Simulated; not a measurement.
# How long does CCSD(T) take for CoF2?

CoF2 has 3 atoms, and is taken here as neutral and with spin multiplicity 6, which need not be its ground state. A run at the CCSD(T)/def2-TZVPP level (126 basis functions) needed 14 s, on 4 threads of an Arm Neoverse V2, building on an earlier run. Every run below took under a minute.

Neighbour distances: Co–F 1.76 Å. Single points, computed with an electronic-structure code. Settings: unrestricted; started from an earlier run. Hardware for each run: 4 threads of an Arm Neoverse V2.

| Method | Basis | Energy (hartree) | Correlation energy (hartree) | Wall time | Notes |
| --- | --- | --- | --- | --- | --- |
| LDA | def2-TZVP (107 functions) | −1578.66286 | – | 0.90 s | no search from other starts |
| PBE-D4 | def2-TZVP (107 functions) | −1582.07566 | – | 2.3 s | no search from other starts |
| B97M-V | def2-TZVP (107 functions) | −1582.11439 | – | 11 s | no search from other starts |
| r²SCAN-D4 | def2-TZVP (107 functions) | −1582.40573 | – | 6.0 s | no search from other starts |
| HF | def2-TZVP (107 functions) | −1580.32861 | – | 1.4 s | no search from other starts |
| CAM-B3LYP-D4 | def2-TZVP (107 functions) | −1582.51496 | – | 3.5 s | no search from other starts |
| PBE0-D4 | def2-TZVP (107 functions) | −1582.05883 | – | 7.5 s |  |
| B2PLYP | def2-TZVP (107 functions) | −1582.15606 | – | 3.1 s | 7 frozen orbitals; no search from other starts |
| MP2 | def2-TZVP (107 functions) | −1581.26863 | −0.94000 | 1.1 s | 7 frozen orbitals; no search from other starts |
| RPA@PBE | def2-TZVP (107 functions) | −1581.67849 | −1.53711 | 1.9 s | 7 frozen orbitals; no search from other starts |
| CCSD(T) | def2-TZVPP (126 functions) | −1581.43446 | −1.09450 | 14 s | 7 frozen orbitals; no search from other starts |

No ratio to PBE-D4/def2-TZVP is drawn for the higher levels, because of different settings or a start from an earlier run.

The CCSD(T)/def2-TZVPP run was launched with `dft run in.yaml --threads 4 --pin off --events-out ev --progress --plain --max-ram 3916MiB`.

Each time is the wall time of a single run on a host shared with other jobs, which makes it rough. The times of the program are those of a development build of December 2026. Unless noted, its times include a search for a lower state from other starts. The results hold for the settings shown, and need not be converged.
